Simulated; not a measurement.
In2TeO2: results and run times by method

The system is a crystal of composition In2TeO2. A run at the r²SCAN level (5 atoms, 8×8×8 k mesh) finished in 46 s, on 1 thread of an Intel Xeon Platinum 8488C (Sapphire Rapids). Every run below took under five minutes.

Starting cell: 5 atoms, space group Cm, edges of 6.585, 6.585 and 4.045 Å, angles of 98.1°, 98.1° and 34.8°, 19.82 Å³ per atom. Relaxation of cell and atoms, computed with an electronic-structure code. Settings: plane waves to 420 eV with PAW; a 4×4×4 k mesh; no spin polarisation. PBE took 64 s on 1 thread of an Intel Xeon Platinum 8488C (Sapphire Rapids). Result: relaxed volume 20.61 Å³/atom, no gap.

Another cell: 5 atoms, space group Immm, edges of 7.172, 7.172 and 4.097 Å, angles of 106.6°, 106.6° and 30.9°, 20.70 Å³ per atom. Single point with forces and stress, computed with an electronic-structure code. Settings: plane waves to 500 eV with PAW; an 8×8×8 k mesh; no spin polarisation. r²SCAN took 46 s on 1 thread of an Intel Xeon Platinum 8488C (Sapphire Rapids). Result: no gap, pressure −3.4 GPa, largest force 0.271 eV/Å.

The r²SCAN run was launched with:
    dft run input.yaml --threads 1 --pin off --max-ram 2560MiB --backend cpu --events-out ev --progress --plain --runs-dir out

Each time is the wall time of a single run on a shared host, where other jobs can slow it. The program was a development build of December 2026, and later builds may differ in speed. The results hold for the settings shown, and need not be converged.
